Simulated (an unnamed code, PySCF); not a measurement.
# The cost of calculations on CH5GaO3

CH5GaO3 has 10 atoms, and is taken here as neutral and with spin multiplicity 1. A run at the CCSD(T)/3-21G level (68 basis functions) took 11 s in PySCF, on 1 thread of an Intel Xeon at 2.7 GHz.

Neighbour distances include: Ga–O 2.14 Å, Ga–C 2.00 Å, C–O 1.37 to 1.45 Å, Ga–H 1.55 to 1.56 Å. Single points, run with PySCF 2.14.0. Each one ran with 1 thread of an Intel Xeon at 2.7 GHz.

| Method | Basis | Energy (hartree) | Correlation energy (hartree) | HOMO–LUMO gap (eV) | Dipole (D) | Wall time | Notes |
| --- | --- | --- | --- | --- | --- | --- | --- |
| BLYP | 6-311G** (146 functions) | −2191.64713 | – | 4.21 | 2.48 | 2.0 min | also forces |
| HF | def2-SVP (113 functions) | −2188.10753 | – | 12.53 | 2.28 | 24 s | also forces |
| B3LYP | 6-31G* (105 functions) | −2191.34521 | – | 5.88 | 2.52 | 71 s | Cartesian functions; also forces |
| PBE0 | def2-SVP (113 functions) | −2190.60807 | – | 6.47 | 2.50 | 75 s | also forces |
| CCSD(T) | 3-21G (68 functions) | −2178.21530 | −0.52152 | – | – | 11 s | 13 frozen orbitals |

No ratio to BLYP/6-311G** is drawn for B3LYP/6-31G*, PBE0/def2-SVP or CCSD(T)/3-21G, since the runs differ in settings.

Another geometry was used too. Neighbour distances include: Ga–O 2.17 Å, Ga–C 2.01 Å, C–O 1.38 to 1.49 Å, Ga–H 1.55 to 1.56 Å. Single point, computed with the unnamed code. Settings: def2-SVP (113 functions); no search from other starts. r²SCAN-D4 result: energy −2191.00241 hartree.

The CCSD(T)/3-21G run was launched with `OMP_NUM_THREADS=1 python calc.py`.

Times are wall-clock times, each measured once on a host shared with other jobs, which makes it rough. The unnamed code was a development build of December 2026. The results hold for the settings shown, and need not be converged.
